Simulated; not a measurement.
# CH2BIZn: results and run times by method

CH2BIZn has 6 atoms, and is taken here as neutral and with spin multiplicity 1. A run at the r²SCAN-D4/def2-SVP level (95 basis functions) finished in 3.6 s, on 1 thread of an Arm Neoverse V1.

Neighbour distances: B–I 2.07 Å, Zn–C 1.85 Å, B–C 1.34 Å. No bond of normal length joins CBIZn, H and H, which come within 0.81 Å. Single points, run with an electronic-structure code. Each one ran with 1 thread of an Arm Neoverse V1.
- r²SCAN-D4 (def2-SVP, 95 functions; no search from other starts; core potential): 3.6 s; energy −2140.83313 hartree
- HF (STO-3G, 57 functions): 9.3 s; energy −8670.79619 hartree

No ratio is drawn from the two times, since the runs differ in settings.

The r²SCAN-D4/def2-SVP run was launched with `dft run input.yaml --threads 1 --pin off --max-ram 2610MiB --events-out events.jsonl --progress --plain --runs-dir runs`.

Times are wall-clock times, each measured once on a host shared with other jobs, which makes it rough. The times of the program are those of a development build of December 2026. Unless noted, its times include a search for a lower state from other starts. Results belong to these settings; their convergence is not shown here.
